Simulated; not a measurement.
# Timings for AlHO2: PBE, HSE06 and more

The system is a crystal of composition AlHO2. A run at the HSE06 level (8 atoms, 4×4×6 k mesh) took 86 s, on 4 threads of an AMD EPYC (Zen 3). Every run below took under five minutes.

Cell: 8 atoms, space group Pnnm, edges of 4.148, 4.683 and 2.832 Å, angles of 90°, 6.88 Å³ per atom. Single points with forces, stress and bands on a path, run with an electronic-structure code. Settings: no spin polarisation. Each one ran with 4 threads of an AMD EPYC (Zen 3).

| Method | Basis | k mesh | Gap (eV) | Pressure (GPa) | Largest force (eV/Å) | Wall time | Notes |
| --- | --- | --- | --- | --- | --- | --- | --- |
| PBE | PAW, 420 eV | 6×6×10 | 6.29 | 7.4 | 0.052 | 5.9 s | also fields on a grid |
| r²SCAN | PAW, 500 eV | 6×6×10 | 7.13 | 0.0 | 0.001 | 9.8 s |  |
| HSE06 | PAW, 420 eV | 4×4×6 | 8.10 | −1.1 | 0.133 | 86 s |  |
| PBE0 | PAW, 420 eV | 4×4×6 | 8.85 | −1.1 | 0.128 | 83 s | also fields on a grid |

No ratio to PBE is drawn for r²SCAN, HSE06 or PBE0, since the runs differ in settings.

Starting cell: 8 atoms, space group Pnnm, edges of 4.189, 4.738 and 2.864 Å, angles of 90°, 7.10 Å³ per atom. Relaxation of cell and atoms, computed with an electronic-structure code. Settings: plane waves to 500 eV with PAW; a 6×6×8 k mesh; no spin polarisation. r²SCAN took 33 s on 4 threads of an AMD EPYC (Zen 3). Result: relaxed volume 6.88 Å³/atom, gap 7.13 eV.

The HSE06 run was launched with `dft run input.yaml --threads 4 --pin off --max-ram 5529MiB --backend cpu --events-out ev --progress --plain --runs-dir out`.

Times are wall-clock times, each measured once on a host shared with other jobs, which makes it rough. The program was a development build of December 2026, and later builds may differ in speed. Gaps are read on the k mesh, which can miss the band edges. The results hold for the settings shown, and need not be converged.
